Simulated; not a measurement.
# LaGa11O18: results and run times by method

The system is a supercell of composition LaGa11O18. A run at the PBE0 level (30 atoms, 1×1×1 shifted k mesh) took 11 s, on one NVIDIA H100 GPU and 2 threads of an AMD EPYC 7R13 (Zen 3), building on an earlier run. Every run below took under a minute.

Cell: 30 atoms, edges of 9.250, 5.877 and 6.416 Å, angles of 103.3°, 103.9° and 90°, 10.96 Å³ per atom. Single points with forces, computed with an electronic-structure code. Settings: plane waves to 420 eV with PAW (an earlier set); a 1×1×1 shifted k mesh; no spin polarisation. Each run used one NVIDIA H100 GPU and 2 threads of an AMD EPYC 7R13 (Zen 3).

| Method | Gap (eV) | Largest force (eV/Å) | Wall time | Notes |
| --- | --- | --- | --- | --- |
| PBE | 3.00 | 8.890 | 3.6 s |  |
| PBE0 | 5.44 | 9.533 | 11 s | started from an earlier run |

No ratio is drawn from the two times, since the runs differ in settings. From PBE to PBE0 the gap goes from 3.00 to 5.44 eV. The forces show that the atoms are well away from equilibrium.

Each time is the wall time of a single run on a host shared with other jobs, which makes it rough. Other jobs may have used the GPU too. The program was a development build of December 2026, and later builds may differ in speed. Gaps lie between the cell's highest filled and lowest empty level on the k mesh. The 1×1×1 mesh is coarse, and a denser one would cost more. Results belong to these settings; their convergence is not shown here.
